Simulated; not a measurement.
C2H5CuN2 at 3 levels of theory: results, times and hardware

C2H5CuN2 has 10 atoms, and is taken here with a charge of −1 and with spin multiplicity 2. A run at the PBE0-D4/def2-TZVPD level (241 basis functions) took 22 s, on 4 threads of an Arm Neoverse V1, building on an earlier run.

Neighbour distances include: Cu–N 1.81 to 1.82 Å, C–N 1.18 Å, C–C 1.45 Å, N–H 1.03 Å. Single points, computed with an electronic-structure code. Settings: def2-TZVPD (241 functions); unrestricted; no search from other starts; started from an earlier run. Hardware for each run: 4 threads of an Arm Neoverse V1.

Method     Energy (hartree)  Wall time
PBE-D4     −1828.86627       17 s
r²SCAN-D4  −1829.20714       39 s
PBE0-D4    −1828.85367       22 s

No ratio to PBE-D4 is drawn for r²SCAN-D4 or PBE0-D4, because of a start from an earlier run. The highest filled level lies above zero in at least one run, where the extra charge is then held only by the finite basis.

The PBE0-D4 run was launched with:
    dft run in.yaml --threads 4 --pin off --events-out ev --progress --plain --max-ram 3916MiB

Times are wall-clock times, each measured once on a host shared with other jobs, which makes it rough. The program was a development build of December 2026, and later builds may differ in speed. Results belong to these settings; their convergence is not shown here.
